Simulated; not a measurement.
# AlSiH3F2 at 6 levels of theory: results, times and hardware

AlSiH3F2 has 7 atoms, and is taken here as neutral and with spin multiplicity 1. A run at the CCSD(T)/def2-TZVPP level (188 basis functions) finished in 52 s, on 2 threads of an Arm Neoverse V2.

Neighbour distances include: Al–Si 2.47 Å, Si–F 2.10 Å, Al–F 1.74 Å, Si–H 1.54 Å. Single points, run with an electronic-structure code. Settings: def2-TZVPP (188 functions). Hardware for each run: 2 threads of an Arm Neoverse V2.

| Method | Energy (hartree) | Correlation energy (hartree) | HOMO–LUMO gap (eV) | Wall time | Notes |
| --- | --- | --- | --- | --- | --- |
| PBE-D4 | −733.06843 | – | – | 2.0 s |  |
| r²SCAN-D4 | −733.40001 | – | – | 4.7 s |  |
| B3LYP-D4 | −733.59469 | – | – | 3.3 s |  |
| PBE0-D4 | −733.11252 | – | 4.39 | 3.1 s |  |
| ωB97M-V | −733.44894 | – | – | 10 s |  |
| CCSD(T) | −732.35579 | −0.76727 | – | 52 s | 12 frozen orbitals |

At the same numerical settings on the same kind of machine, r²SCAN-D4 took about 2.3 times as long as PBE-D4, ωB97M-V about 5.0 times and CCSD(T) about 26 times.

The CCSD(T) run was launched with `dft run in.yaml --threads 2 --pin off --events-out ev --progress --plain --max-ram 4352MiB`.

Times are wall-clock times, each measured once on a host shared with other jobs, which makes it rough. The program was a development build of December 2026, and later builds may differ in speed. Unless noted, its times include a search for a lower state from other starts. Results belong to these settings; their convergence is not shown here.
